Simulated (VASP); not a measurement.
# How long does r²SCAN take for Sb2TeO2?

The system is a crystal of composition Sb2TeO2 with a charge of −1 per cell. A run at the r²SCAN level (5 atoms, 5×5×5 k mesh) needed 6.2 min in VASP, with 1 MPI rank on an AMD EPYC (Zen 5). Every run below took under ten minutes.

Cell: 5 atoms, space group I4/mmm, edges of 3.919, 3.919 and 6.786 Å, angles of 73.2°, 73.2° and 90°, 19.03 Å³ per atom. Single points with forces, stress and populations, computed with VASP 6.6.1. Settings: a 5×5×5 k mesh; spin-polarised. Each one ran with 1 MPI rank on an AMD EPYC (Zen 5).
- PBEsol (plane waves to 600 eV with PAW (O, Sb, Te)): 62 s; no gap, largest force 1.423 eV/Å
- r²SCAN (plane waves to 660 eV with PAW (O, Sb, Te)): 6.2 min; no gap, largest force 1.361 eV/Å

No ratio is drawn from the two times, since the runs differ in settings. The forces show that the atoms are well away from equilibrium. The time of r²SCAN includes a first step with PBE, which took 81 s.

Each step of the r²SCAN run was launched with `mpirun -np 1 vasp_std > vasp.out`.

Times are wall-clock times, each measured once on a host shared with other jobs, which makes it rough. The results hold for the settings shown, and need not be converged.
